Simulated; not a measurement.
# How long does PBE0 take for TiClF3?

TiClF3 has 5 atoms, and is taken here with a charge of +1 and with spin multiplicity 2. A run at the PBE0-D4/def2-TZVP level (175 basis functions) needed 24 s, on 4 threads of an Arm Neoverse V2, building on an earlier run. Every run below took under a minute.

Neighbour distances: Ti–Cl 2.19 Å, Ti–F 1.74 Å. Single points, run with an electronic-structure code. Settings: def2-TZVP (175 functions); unrestricted; no search from other starts; started from an earlier run. Each one ran with 4 threads of an Arm Neoverse V2.
- PBE-D4: 8.0 s; energy −1608.52287 hartree
- r²SCAN-D4: 29 s; energy −1609.01650 hartree
- PBE0-D4: 24 s; energy −1608.53545 hartree

No ratio to PBE-D4 is drawn for r²SCAN-D4 or PBE0-D4, because of a start from an earlier run.

The PBE0-D4 run was launched with `dft run in.yaml --threads 4 --pin off --events-out ev --progress --plain --max-ram 3916MiB`.

Times are wall-clock times, each measured once on a shared host, where other jobs can slow it. The program was a development build of December 2026, and later builds may differ in speed. Results belong to these settings; their convergence is not shown here.
